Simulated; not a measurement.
# Timings for RuP4Cl2F12: PBE, RPA@PBE and more

RuP4Cl2F12 has 19 atoms, and is taken here as neutral and with spin multiplicity 1. A run at the RPA@PBE/def2-SVP level (307 basis functions) needed 9.5 s, on one NVIDIA H100 GPU and 2 threads of an AMD EPYC 7R13 (Zen 3), building on an earlier run. Every run below took under ten seconds.

Neighbour distances: Ru–Cl 2.42 to 2.44 Å, Ru–P 2.20 to 2.28 Å, P–F 1.58 to 1.61 Å. Single points, computed with an electronic-structure code. Settings: no search from other starts. Each run used one NVIDIA H100 GPU and 2 threads of an AMD EPYC 7R13 (Zen 3).
- PBE-D4 (def2-SVP, 307 functions; core potential; started from an earlier run): 8.0 s; energy −3575.72238 hartree, HOMO–LUMO gap 2.99 eV
- r²SCAN-D4 (def2-TZVP, 634 functions; density fitting; core potential; started from an earlier run): 6.5 s; energy −3579.59499 hartree, HOMO–LUMO gap 3.49 eV
- HF (STO-3G, 141 functions): 2.7 s; energy −7831.07973 hartree, HOMO–LUMO gap 14.25 eV
- PBE0-D4 (def2-SVP, 307 functions; core potential; started from an earlier run): 6.5 s; energy −3575.81812 hartree, HOMO–LUMO gap 5.24 eV
- MP2 (def2-SVP, 307 functions; 42 frozen orbitals; core potential; started from an earlier run): 7.5 s; energy −3571.53905 hartree, correlation energy −3.47386 hartree
- RPA@PBE (def2-SVP, 307 functions; 42 frozen orbitals; core potential; started from an earlier run): 9.5 s; energy −3572.79819 hartree, correlation energy −4.99697 hartree

No ratio to PBE-D4/def2-SVP is drawn for the higher levels, because of different settings or a start from an earlier run.

The RPA@PBE/def2-SVP run was launched with `dft run in.yaml --threads 2 --pin off --events-out ev --progress --plain --max-ram 32768MiB --backend cuda --devices 0, --max-vram 18GiB`.

Times are wall-clock times, each measured once on a host shared with other jobs, which makes it rough. Other jobs may have used the GPU too. The program was a development build of December 2026, and later builds may differ in speed. The results hold for the settings shown, and need not be converged.
